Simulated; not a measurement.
The cost of calculations on C9H17O4Ta

C9H17O4Ta has 31 atoms, and is taken here as neutral and with spin multiplicity 3, which need not be its ground state. A run at the PBE0-D4/def2-SVP level (299 basis functions) needed 3.3 min, on 4 threads of an Arm Neoverse V2. Every run below took under five minutes.

Neighbour distances include: Ta–O 1.94 Å, Ta–C 2.47 to 2.50 Å, C–O 1.38 to 1.39 Å, C–C 1.41 to 1.42 Å. Single points, computed with an electronic-structure code. Settings: def2-SVP (299 functions); unrestricted; no search from other starts; core potential. Each one ran with 4 threads of an Arm Neoverse V2.

Method     Energy (hartree)  Wall time  Notes
PBE-D4     −709.92383        21 s       started from an earlier run
r²SCAN-D4  −710.32436        99 s       started from an earlier run
PBE0-D4    −709.90420        3.3 min

No ratio to PBE-D4 is drawn for r²SCAN-D4 or PBE0-D4, because of different settings or a start from an earlier run.

The PBE0-D4 run was launched with:
    dft run in.yaml --threads 4 --pin off --events-out ev --progress --plain --max-ram 6963MiB

Times are wall-clock times, each measured once on a host shared with other jobs, which makes it rough. The times of the program are those of a development build of December 2026. The results hold for the settings shown, and need not be converged.
